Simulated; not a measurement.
# What HF and r²SCAN cost for CH6BNSe

CH6BNSe (SMILES BN[Se]C) has 10 atoms, and is taken here as neutral and with spin multiplicity 1. A run at the r²SCAN-D4/def2-SVP level (104 basis functions) took 2.0 s, on 2 threads of an Arm Neoverse V1. Every run below took under ten seconds.

Neighbour distances include: N–Se 1.86 Å, C–Se 1.96 Å, B–N 1.39 Å, N–H 1.01 Å. Single points, computed with an electronic-structure code. Each one ran with 2 threads of an Arm Neoverse V1.
- r²SCAN-D4 (def2-SVP, 104 functions; no search from other starts): 2.0 s; energy −2522.41145 hartree
- HF (STO-3G, 39 functions): 0.20 s; energy −2492.59770 hartree

No cost ratio is given, since the runs differ in settings.

The r²SCAN-D4/def2-SVP run was launched with `dft run input.yaml --threads 2 --pin off --max-ram 4350MiB --events-out events.jsonl --progress --plain --runs-dir runs`.

Times are wall-clock times, each measured once on a shared host, where other jobs can slow it. The times of the program are those of a development build of December 2026. Unless noted, its times include a search for a lower state from other starts. Results belong to these settings; their convergence is not shown here.
